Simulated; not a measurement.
# Timings for C5H5N3: HF and r²SCAN

C5H5N3 (SMILES N#Cc1ccn(N)c1) has 13 atoms, and is taken here as neutral and with spin multiplicity 1. A run at the r²SCAN-D4/def2-SVP level (137 basis functions) finished in 4.2 s, on 2 threads of an Arm Neoverse V1. Every run below took under ten seconds.

Neighbour distances include: N–N 1.39 Å, C–N 1.15 to 1.37 Å, C–C 1.36 to 1.42 Å, N–H 1.02 Å. Single points, computed with an electronic-structure code. Each one ran with 2 threads of an Arm Neoverse V1.
- r²SCAN-D4 (def2-SVP, 137 functions; no search from other starts): 4.2 s; energy −357.27022 hartree, HOMO–LUMO gap 5.08 eV
- HF (STO-3G, 45 functions): 0.30 s; energy −351.07117 hartree

No ratio is drawn from the two times, since the runs differ in settings.

The r²SCAN-D4/def2-SVP run was launched with `dft run input.yaml --threads 2 --pin off --max-ram 5220MiB --events-out events.jsonl --progress --plain --runs-dir runs`.

Each time is the wall time of a single run on a shared host, where other jobs can slow it. The times of the program are those of a development build of December 2026. Unless noted, its times include a search for a lower state from other starts. The results hold for the settings shown, and need not be converged.
